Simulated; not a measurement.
Timings for ZnIn32O48: PBEsol and r²SCAN

The system is a supercell of composition ZnIn32O48. A run at the r²SCAN level (81 atoms, 1×1×1 shifted k mesh) finished in 7.3 s, on one NVIDIA H100 GPU and 4 threads of an AMD EPYC 7R13 (Zen 3). Every run below took under a minute.

Cell: 81 atoms, edges of 10.161 Å, angles of 90°, 12.95 Å³ per atom. Single point with forces, populations, fields on a grid and analysis of states, run with an electronic-structure code. Settings: plane waves to 500 eV with PAW; a 1×1×1 shifted k mesh; no spin polarisation; symmetry off. r²SCAN took 7.3 s on one NVIDIA H100 GPU and 4 threads of an AMD EPYC 7R13 (Zen 3). Result: gap 1.36 eV, largest force 0.041 eV/Å.

Starting cell: 81 atoms, edges of 10.161 Å, angles of 90°, 12.95 Å³ per atom. Its atoms' positions may differ from those above. Relaxation of the atoms, computed with an electronic-structure code. Further output: populations. Settings: plane waves to 420 eV with PAW; a 1×1×1 shifted k mesh; no spin polarisation; symmetry off. PBEsol took 43 s on one NVIDIA H100 GPU and 4 threads of an AMD EPYC 7R13 (Zen 3). Result: gap 1.32 eV.

The r²SCAN run was launched with:
    dft run in.yaml --threads 4 --pin off --max-ram 42750MiB --runs-dir r --events-out ev --progress --plain --backend cuda --devices 0, --max-vram 37GiB

Times are wall-clock times, each measured once on a shared host, where other jobs can slow it. Other jobs may have used the GPU too. The times of the program are those of a development build of December 2026. Gaps lie between the cell's highest filled and lowest empty level on the k mesh. The results hold for the settings shown, and need not be converged.
